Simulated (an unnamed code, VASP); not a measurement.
# MgF2: PBE and r²SCAN

The system is a crystal of composition MgF2. A relaxation of cell and atoms at the r²SCAN level (6 atoms, 4×4×6 k mesh) finished in 49 s in the unnamed code, on 1 thread of an Arm Neoverse V2.

Starting cell: 6 atoms, space group Pnnm, edges of 4.835, 5.019 and 3.212 Å, angles of 90°, 12.99 Å³ per atom. Relaxation of cell and atoms, computed with the unnamed code. Settings: plane waves to 500 eV with PAW; a 4×4×6 k mesh; no spin polarisation. r²SCAN took 49 s on 1 thread of an Arm Neoverse V2. Result: relaxed volume 10.85 Å³/atom, gap 8.07 eV.

Another cell: 6 atoms, space group P4_2/mnm, edges of 4.696, 4.700 and 3.093 Å, angles of 90°, 11.38 Å³ per atom. Single point with forces and stress, run with VASP 6.6.1. Settings: plane waves to 600 eV with PAW (F, Mg); a 5×5×8 k mesh; no spin polarisation; PBE. Result: gap 6.79 eV, pressure −1.0 GPa.

A busy host probably lengthened the run of PBE.

The r²SCAN run was launched with `dft run input.yaml --threads 1 --pin off --max-ram 2560MiB --backend cpu --events-out ev --progress --plain --runs-dir out`.

Times are wall-clock times, each measured once on a shared host, where other jobs can slow it. The unnamed code was a development build of December 2026, and later builds may differ in speed. Gaps are read on the k mesh, which can miss the band edges. The results hold for the settings shown, and need not be converged.
